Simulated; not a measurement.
What PBEsol and HSE06 cost for K7HfTa8O24

The system is a supercell of composition K7HfTa8O24. A run at the HSE06 level (40 atoms, 1×1×1 shifted k mesh) needed 14 s, on one NVIDIA GB200 GPU and 8 threads of an Arm Neoverse V2. Every run below took under a minute.

Cell: 40 atoms, edges of 7.971 Å, angles of 90°, 12.66 Å³ per atom. Single point with forces, populations and analysis of states, run with an electronic-structure code. Settings: plane waves to 420 eV with PAW; a 1×1×1 shifted k mesh; spin-polarised; symmetry off; total moment held. HSE06 took 14 s on one NVIDIA GB200 GPU and 8 threads of an Arm Neoverse V2. Result: gap 0.57 eV, largest force 0.286 eV/Å, net moment 1.00 μB.

At one k point in this cell, the results of HSE06 may be off.

Starting cell: 40 atoms, edges of 7.971 Å, angles of 90°, 12.66 Å³ per atom. Its atoms' positions may differ from those above. Relaxation of the atoms, run with an electronic-structure code. Further output: populations. Settings: plane waves to 420 eV with PAW; a 1×1×1 shifted k mesh; spin-polarised; symmetry off. PBEsol took 16 s on one NVIDIA GB200 GPU and 8 threads of an Arm Neoverse V2. Result: gap 0.09 eV, net moment 2.98 μB.

The HSE06 run was launched with:
    dft run in.yaml --threads 8 --pin off --max-ram 118750MiB --runs-dir r --events-out ev --progress --plain --backend cuda --devices 0, --max-vram 170GiB

Each time is the wall time of a single run on a shared host, where other jobs can slow it. Other jobs may have used the GPU too. The times of the program are those of a development build of December 2026. With spin, its times can include a search for a lower state. Gaps lie between the cell's highest filled and lowest empty level on the k mesh. The 1×1×1 mesh is coarse, and a denser one would cost more. Some runs may not have reached the lowest state. The results hold for the settings shown, and need not be converged.
